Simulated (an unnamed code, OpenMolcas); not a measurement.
AgH at 8 levels of theory: results, times and hardware

AgH has 2 atoms, and is taken here with a charge of −1 and with spin multiplicity 2.

Neighbour distances: Ag–H 1.62 Å. Single points, computed with the unnamed code. Settings: STO-3G (28 functions); unrestricted. Each run used 1 thread of an Arm Neoverse V1.

Method    Energy (hartree)  Correlation energy (hartree)  Wall time  Notes
MP2       −5146.96933       −0.02117                      4.2 s      14 frozen orbitals
CCSD      −5146.99010       −0.04194                      4.5 s      14 frozen orbitals
CCSD(T)   −5146.99077       −0.04261                      4.5 s      14 frozen orbitals
CCSDT     −5146.99126       −0.04309                      6.9 s      14 frozen orbitals
CCSDT(Q)  −5146.99132       −0.04315                      9.9 s      14 frozen orbitals
CCSDTQ    −5146.99136       −0.04320                      2.5 min    14 frozen orbitals

No ratio to MP2 is drawn for the higher levels, because of searches for a lower state. ⟨S²⟩ of the unrestricted determinant reaches 1.14, against 0.75 for a pure spin state. CCSDTQ lies 0.59 millihartree below CCSD(T). The T1 diagnostic reaches 0.069, so coupled cluster is less dependable here than usual.

The geometry is the same as above. Single points, run with OpenMolcas 26.06. Settings: unrestricted. Hardware for each run: 1 thread of an Arm Neoverse V1.

Method  Basis                       Energy (hartree)  Notes
PBE     def2-QZVPP (118 functions)  −147.59499        core potential
PW6B95  ANO-R2 (79 functions)       −5316.65952       DKH2; also forces

The highest filled level lies above zero in at least one run, where the extra charge is then held only by the finite basis.

The PW6B95/ANO-R2 run was launched with:
    pymolcas job.input > job.log

Each time is the wall time of a single run on a shared host, where other jobs can slow it. The times of the unnamed code are those of a development build of December 2026. Unless noted, its times include a search for a lower state from other starts. Results belong to these settings; their convergence is not shown here.
